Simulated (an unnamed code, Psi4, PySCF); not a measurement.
The cost of calculations on CHClO

CHClO (SMILES O=CCl) has 4 atoms, and is taken here as neutral and with spin multiplicity 1.

Neighbour distances: C–Cl 1.74 Å, C–O 1.18 Å, C–H 1.10 Å. Single points, computed with the unnamed code. Settings: STO-3G (20 functions). Hardware for each run: 1 thread of an Arm Neoverse V2.

Method    Energy (hartree)  Correlation energy (hartree)  Wall time  Notes
PBE       −567.24822        –                             0.82 s
SVWN5     −565.14774        –                             0.55 s
r²SCAN    −567.52489        –                             2.0 s
HF        −566.36833        –                             0.10 s
HSE06     −567.31598        –                             1.1 s
PBE0      −567.32836        –                             0.82 s
ωB97M-V   −567.61956        –                             13 s
B2PLYP    −567.24954        –                             1.1 s      7 frozen orbitals
MP2       −566.49512        −0.12679                      0.12 s     7 frozen orbitals
RPA@PBE   −566.57628        −0.22778                      1.2 s      7 frozen orbitals
CCSD(T)   −566.51845        −0.15013                      0.16 s     7 frozen orbitals
CCSDT     −566.51933        −0.15100                      0.24 s     7 frozen orbitals
CCSDT(Q)  −566.51953        −0.15120                      0.28 s     7 frozen orbitals
CCSDTQ    −566.51954        −0.15121                      5.7 s      7 frozen orbitals
full CI   −566.51956        –                             1.7 s      7 frozen orbitals

At the same numerical settings on the same kind of machine, B2PLYP took about 1.1 times as long as HSE06, and full CI about 1.6 times. No ratio to HSE06 is drawn for the other higher levels, because of different settings or a very short run. CCSDTQ lies 1.09 millihartree below CCSD(T).

Neighbour distances at the start: C–Cl 1.76 Å, C–O 1.18 Å, C–H 1.10 Å. Geometry optimisations, run with the unnamed code.

Method     Basis                       Energy (hartree)  Correlation energy (hartree)  Dipole (D)  Wall time  Hardware                                                 Notes
PBE-D4     def2-TZVPP (118 functions)  −573.88054        –                             1.75        29 s       2 threads, Intel Xeon at 2.5 GHz (Skylake/Cascade Lake)
r²SCAN-D4  def2-TZVPP (118 functions)  −574.09800        –                             1.83        32 s       2 threads, Intel Xeon at 2.5 GHz (Skylake/Cascade Lake)
B3LYP-D4   def2-TZVPP (118 functions)  −574.20550        –                             1.86        31 s       2 threads, Intel Xeon at 2.5 GHz (Skylake/Cascade Lake)
B2PLYP     def2-TZVPP (118 functions)  −573.97665        –                             –           61 s       2 threads, Intel Xeon at 2.5 GHz (Skylake/Cascade Lake)  7 frozen orbitals
MP2        def2-TZVPP (118 functions)  −573.43977        −0.57807                      –           48 s       2 threads, Intel Xeon at 2.5 GHz (Skylake/Cascade Lake)  7 frozen orbitals
CCSD(T)    cc-pV(T+d)Z                 −573.48931        −0.62419                      –           12 min     4 threads, AMD EPYC (Zen 3)                              7 frozen orbitals

No ratio to PBE-D4/def2-TZVPP is drawn for the higher levels, because of different hardware or settings or possibly different numbers of steps.

Neighbour distances: C–Cl 1.74 Å, C–O 1.18 Å, C–H 1.10 Å. Single points, computed with Psi4 1.11.

Method    Basis                       Energy (hartree)  Correlation energy (hartree)  HOMO–LUMO gap (eV)  Dipole (D)  Hardware                                               Notes
BLYP      def2-TZVP (105 functions)   −574.16638        –                             4.74                1.78        1 thread, Intel Xeon Platinum 8488C (Sapphire Rapids)
revM06-L  aug-cc-pVDZ (82 functions)  −574.08932        –                             –                   1.82        1 thread, Intel Xeon 6975P-C (Granite Rapids)          unrestricted; Cholesky decomposition
PBE0      def2-SVP (51 functions)     −573.61381        –                             7.55                1.85        1 thread, Intel Xeon 6975P-C (Granite Rapids)          also forces
MP4       def2-SVP (51 functions)     −573.06034        −0.49553                      –                   –           1 thread, Intel Xeon 6975P-C (Granite Rapids)          no frozen orbitals

No ratio to BLYP/def2-TZVP is drawn for revM06-L/aug-cc-pVDZ, PBE0/def2-SVP or MP4/def2-SVP, since the runs differ in hardware and settings.

The geometry is the same as just above. Single points, run with PySCF 2.14.0. Settings: STO-3G (20 functions). Each run used 1 thread of an Arm Neoverse V1.

Method   Energy (hartree)  Correlation energy (hartree)  HOMO–LUMO gap (eV)  Dipole (D)  Notes
PBE      −567.24822        –                             4.84                1.54
r²SCAN   −567.52488        –                             5.41                1.59
PBE0     −567.32836        –                             7.81                1.66
B2PLYP   −567.24954        –                             –                   –           7 frozen orbitals
MP2      −566.49512        −0.12679                      –                   –           7 frozen orbitals
CISD     −566.50772        −0.13940                      –                   –           7 frozen orbitals
CCSD(T)  −566.51845        −0.15013                      –                   –           7 frozen orbitals
CCSDTQ   −566.51954        −0.15121                      –                   –           7 frozen orbitals

CCSDTQ lies 1.09 millihartree below CCSD(T).

The MP4/def2-SVP run was launched with:
    psi4 --qcschema input.json -n 1 --memory 1600MB

Each time is the wall time of a single run on a shared host, where other jobs can slow it. The times of the unnamed code are those of a development build of December 2026. Unless noted, its times include a search for a lower state from other starts. Results belong to these settings; their convergence is not shown here.
